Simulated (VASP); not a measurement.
Ba2MoRuO6: results and run times by method

The system is a crystal of composition Ba2MoRuO6. A run at the r²SCAN level (10 atoms, 7×7×7 k mesh) finished in 16 min in VASP, with 1 MPI rank on an AMD EPYC 7R13 (Zen 3).

Cell: 10 atoms, space group Fm-3m, edges of 5.695 Å, angles of 60°, 13.06 Å³ per atom. Single point with forces and stress, run with VASP 6.6.1. Settings: plane waves to 660 eV with PAW (Ba_sv, Mo_sv, O, Ru_pv); a 7×7×7 k mesh; no spin polarisation. r²SCAN took 16 min with 1 MPI rank on an AMD EPYC 7R13 (Zen 3). Result: gap 0.71 eV, pressure 1.8 GPa, largest force 0.015 eV/Å.

The time of r²SCAN includes a first step with PBE, which took 4.3 min. A busy host probably lengthened the run of r²SCAN.

Another cell: 10 atoms, space group Fm-3m, edges of 5.730 Å, angles of 60°, 13.30 Å³ per atom. Single point with forces and stress, computed with VASP 6.6.1. Settings: plane waves to 600 eV with PAW (Ba_sv, Mo_sv, O, Ru_pv); a 6×6×6 k mesh; no spin polarisation. PBE took 2.3 min with 1 MPI rank on an AMD EPYC 7R13 (Zen 3). Result: gap 0.61 eV, pressure 2.2 GPa, largest force 0.667 eV/Å.

The forces show that the atoms are well away from equilibrium.

Each step of the r²SCAN run was launched with:
    mpirun -np 1 vasp_std > vasp.out

Times are wall-clock times, each measured once on a host shared with other jobs, which makes it rough. Gaps are read on the k mesh, which can miss the band edges. Results belong to these settings; their convergence is not shown here.
